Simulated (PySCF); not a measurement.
# C4H7GeNO2 at 2 levels of theory: results, times and hardware

C4H7GeNO2 (SMILES [CH3][Ge]1([C]#N)[O]CC[O]1) has 15 atoms, and is taken here as neutral and with spin multiplicity 1. A TDDFT calculation at the PBE0/def2-SVPD level (240 basis functions) took 37 s in PySCF, on 1 thread of an AMD EPYC 7R13 (Zen 3). Every run below took under a minute.

Neighbour distances include: Ge–O 1.79 Å, Ge–C 1.95 to 1.98 Å, C–O 1.41 Å, C–N 1.14 Å. TDDFT calculations with polarisability, computed with PySCF 2.14.0 (with in-house routines). Settings: density fitting.
- CAM-B3LYP (6-311G**, 212 functions; 3 singlets and 2 triplets; Tamm–Dancoff): 44 s on 1 thread of an Intel Xeon Platinum 8488C (Sapphire Rapids); lowest singlet excitation 6.52 eV, HOMO–LUMO gap 9.71 eV
- PBE0 (def2-SVPD, 240 functions; 6 singlets and 2 triplets): 37 s on 1 thread of an AMD EPYC 7R13 (Zen 3); lowest singlet excitation 5.92 eV, HOMO–LUMO gap 7.14 eV

No ratio is drawn from the two times, since the runs differ in hardware and settings.

Each time is the wall time of a single run on a host shared with other jobs, which makes it rough. Results belong to these settings; their convergence is not shown here.
